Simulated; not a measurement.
# How long does CCSD(T) take for C3H7ClOSi2?

C3H7ClOSi2 (SMILES ClC1=CC[SiH2]O[SiH2]1) has 14 atoms, and is taken here as neutral and with spin multiplicity 1. A run at the CCSD(T)/def2-SVP level (145 basis functions) finished in 23 s, on 4 threads of an Arm Neoverse V2. Every run below took under a minute.

Neighbour distances include: C–Cl 1.76 Å, Si–O 1.67 Å, Si–C 1.88 to 1.89 Å, C–C 1.35 to 1.51 Å. Single points, computed with an electronic-structure code. Hardware for each run: 4 threads of an Arm Neoverse V2.
- MP2 (def2-TZVPP, 348 functions; 19 frozen orbitals): 11 s; energy −1231.25080 hartree, correlation energy −1.14409 hartree
- CCSD(T) (def2-SVP, 145 functions; 19 frozen orbitals): 23 s; energy −1230.51245 hartree, correlation energy −1.00251 hartree

No cost ratio is given, since the runs differ in settings.

Another geometry was used too. Neighbour distances include: C–Cl 1.74 Å, Si–O 1.63 Å, Si–C 1.89 to 1.91 Å, C–C 1.33 to 1.50 Å. Single point, run with an electronic-structure code. Settings: def2-SVP (145 functions); no search from other starts. r²SCAN-D4 took 2.4 s on 4 threads of an Arm Neoverse V2. Result: energy −1232.34557 hartree.

The CCSD(T)/def2-SVP run was launched with `dft run input.yaml --threads 4 --pin off --max-ram 7830MiB --events-out events.jsonl --progress --plain --runs-dir runs`.

Each time is the wall time of a single run on a shared host, where other jobs can slow it. The program was a development build of December 2026, and later builds may differ in speed. Unless noted, its times include a search for a lower state from other starts. Results belong to these settings; their convergence is not shown here.
